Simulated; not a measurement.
# What PBE and CCSD(T) cost for Pd2H3

Pd2H3 has 5 atoms, and is taken here with a charge of −1 and with spin multiplicity 1. A run at the CCSD(T)/def2-TZVPD level (107 basis functions) took 8.0 s, on 4 threads of an Intel Xeon 6975P-C (Granite Rapids), building on an earlier run. Every run below took under ten seconds.

Neighbour distances: Pd–Pd 2.57 Å, Pd–H 1.68 to 1.76 Å. Single points, computed with an electronic-structure code. Settings: def2-TZVPD (107 functions); core potential. Each one ran with 4 threads of an Intel Xeon 6975P-C (Granite Rapids).

| Method | Energy (hartree) | Correlation energy (hartree) | HOMO–LUMO gap (eV) | Wall time | Notes |
| --- | --- | --- | --- | --- | --- |
| PBE-D4 | −257.70664 | – | 1.02 | 0.45 s | no search from other starts; started from an earlier run |
| r²SCAN-D4 | −257.74285 | – | 1.33 | 0.85 s | no search from other starts; started from an earlier run |
| PBE0-D4 | −257.62740 | – | 2.84 | 0.60 s |  |
| CCSD(T) | −256.83521 | −1.06846 | – | 8.0 s | no frozen orbitals; no search from other starts; started from an earlier run |

No ratio to PBE-D4 is drawn for r²SCAN-D4, PBE0-D4 or CCSD(T), because of different settings or a start from an earlier run. The highest filled level lies above zero in at least one run, where the extra charge is then held only by the finite basis.

The CCSD(T) run was launched with `dft run in.yaml --threads 4 --pin off --events-out ev --progress --plain --max-ram 3916MiB`.

Times are wall-clock times, each measured once on a shared host, where other jobs can slow it. The times of the program are those of a development build of December 2026. Unless noted, its times include a search for a lower state from other starts. Results belong to these settings; their convergence is not shown here.
